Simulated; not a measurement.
# What LDA and HSE06 cost for LiSi12N16

The system is a supercell of composition LiSi12N16 with a charge of +1 per cell. A run at the HSE06 level (29 atoms, 1×1×1 shifted k mesh) needed 8.5 s, on 8 threads of an Arm Neoverse V2. Every run below took under ten seconds.

Cell: 29 atoms, edges of 7.663, 7.663 and 5.852 Å, angles of 90°, 90° and 120°, 10.26 Å³ per atom. Single points with forces, run with an electronic-structure code. Settings: a 1×1×1 shifted k mesh; no spin polarisation. Hardware for each run: 8 threads of an Arm Neoverse V2.
- LDA (plane waves to 420 eV with PAW (an earlier set)): 1.1 s; gap 5.24 eV, largest force 0.037 eV/Å
- PBEsol (plane waves to 420 eV with PAW (an earlier set)): 1.2 s; gap 5.27 eV, largest force 0.029 eV/Å
- r²SCAN (plane waves to 500 eV with PAW (an earlier set)): 2.6 s; gap 6.04 eV, largest force 0.064 eV/Å
- HSE06 (plane waves to 420 eV with PAW (an earlier set)): 8.5 s; gap 6.92 eV, largest force 0.060 eV/Å

With matching settings and hardware, HSE06 took about 7.4 times as long as LDA. No ratio to LDA is drawn for r²SCAN, since the runs differ in settings. From LDA to HSE06 the gap goes from 5.24 to 6.92 eV.

The HSE06 run was launched with `dft run input.yaml --threads 8 --pin off --max-ram 19783MiB --backend cpu --events-out ev --progress --plain --runs-dir out`.

Times are wall-clock times, each measured once on a shared host, where other jobs can slow it. The times of the program are those of a development build of December 2026. Gaps lie between the cell's highest filled and lowest empty level on the k mesh. The 1×1×1 mesh is coarse, and a denser one would cost more. The results hold for the settings shown, and need not be converged.
